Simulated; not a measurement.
# The cost of calculations on CH5O2Sc

CH5O2Sc has 9 atoms, and is taken here as neutral and with spin multiplicity 3, which need not be its ground state. A run at the CCSD(T)/def2-SVP level (98 basis functions) took 25 s, on 2 threads of an Intel Xeon Platinum 8488C (Sapphire Rapids).

Neighbour distances: Sc–O 1.85 to 1.87 Å, Sc–C 2.74 Å, O–H 0.96 Å, C–H 1.09 to 1.10 Å. Single points, computed with an electronic-structure code. Settings: unrestricted. Each run used 2 threads of an Intel Xeon Platinum 8488C (Sapphire Rapids).
- MP2 (def2-TZVPP, 227 functions; 8 frozen orbitals): 20 s; energy −951.34363 hartree, correlation energy −0.93733 hartree
- CCSD(T) (def2-SVP, 98 functions; 8 frozen orbitals): 25 s; energy −950.84358 hartree, correlation energy −0.77591 hartree

No ratio is drawn from the two times, since the runs differ in settings.

Another geometry was used too. Neighbour distances: Sc–O 1.85 Å, Sc–C 2.21 Å, O–H 0.96 Å, C–H 1.10 to 1.11 Å. Single point, run with an electronic-structure code. Settings: def2-TZVPD (210 functions); unrestricted. PBE0 took 12 s on 2 threads of an Intel Xeon Platinum 8488C (Sapphire Rapids). Result: energy −951.94069 hartree.

Another geometry was used too. Neighbour distances: Sc–O 1.86 to 1.87 Å, Sc–C 2.32 Å, O–H 0.96 Å, C–H 1.09 Å. Single point, run with an electronic-structure code. Settings: def2-SVP (98 functions); unrestricted; no search from other starts. r²SCAN-D4 took 2.9 s on 2 threads of an Intel Xeon Platinum 8488C (Sapphire Rapids). Result: energy −951.88832 hartree.

The CCSD(T)/def2-SVP run was launched with `dft run input.yaml --threads 2 --pin off --max-ram 5220MiB --events-out events.jsonl --progress --plain --runs-dir runs`.

Times are wall-clock times, each measured once on a shared host, where other jobs can slow it. The times of the program are those of a development build of December 2026. Unless noted, its times include a search for a lower state from other starts. The results hold for the settings shown, and need not be converged.
